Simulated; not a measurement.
# Al3Cl9: results and run times by method

Al3Cl9 has 12 atoms, and is taken here with a charge of −1 and with spin multiplicity 2. A run at the PBE0-D4/def2-SVP level (216 basis functions) finished in 15 s, on 4 threads of an Arm Neoverse V2, building on an earlier run.

Neighbour distances: Al–Cl 2.11 to 2.57 Å. Single points, computed with an electronic-structure code. Settings: def2-SVP (216 functions); unrestricted; no search from other starts; started from an earlier run. Each one ran with 4 threads of an Arm Neoverse V2.

| Method | Energy (hartree) | Wall time |
| --- | --- | --- |
| PBE-D4 | −4866.24295 | 9.0 s |
| PBE0-D4 | −4866.67089 | 15 s |

No cost ratio is given, because of a start from an earlier run.

The PBE0-D4 run was launched with `dft run in.yaml --threads 4 --pin off --events-out ev --progress --plain --max-ram 6963MiB`.

Times are wall-clock times, each measured once on a shared host, where other jobs can slow it. The times of the program are those of a development build of December 2026. The results hold for the settings shown, and need not be converged.
